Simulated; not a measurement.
# How long does r²SCAN take for VInTe2O8?

The system is a periodic cell of composition VInTe2O8. A run at the r²SCAN level (48 atoms, 3×4×2 k mesh) took 2.3 min, on 4 threads of an Arm Neoverse V2. Every run below took under ten minutes.

Starting cell: 48 atoms, space group P2_1/c, edges of 7.897, 5.139 and 17.950 Å, angles of 90°, 111.8° and 90°, 14.09 Å³ per atom. Relaxation of the atoms, run with an electronic-structure code. Further output: populations, fields on a grid and field gradients. Settings: plane waves to 420 eV with PAW; a 3×4×2 k mesh; no spin polarisation. PBE took 7.3 min on 4 threads of an Arm Neoverse V2. Result: gap 2.76 eV.

Cell: 48 atoms, space group P2_1/c, edges of 7.897, 5.139 and 17.950 Å, angles of 90°, 111.8° and 90°, 14.09 Å³ per atom. Single point with forces, stress, populations and field gradients, run with an electronic-structure code. Settings: plane waves to 500 eV with PAW; a 3×4×2 k mesh; no spin polarisation. r²SCAN took 2.3 min on 4 threads of an Arm Neoverse V2. Result: gap 3.03 eV, pressure −2.6 GPa, largest force 0.789 eV/Å.

The forces show that the atoms are well away from equilibrium.

The r²SCAN run was launched with `dft run input.yaml --threads 4 --pin off --max-ram 8192MiB --backend cpu --events-out ev --progress --plain --runs-dir out`.

Each time is the wall time of a single run on a shared host, where other jobs can slow it. The times of the program are those of a development build of December 2026. Gaps are read on the k mesh, which can miss the band edges. The results hold for the settings shown, and need not be converged.
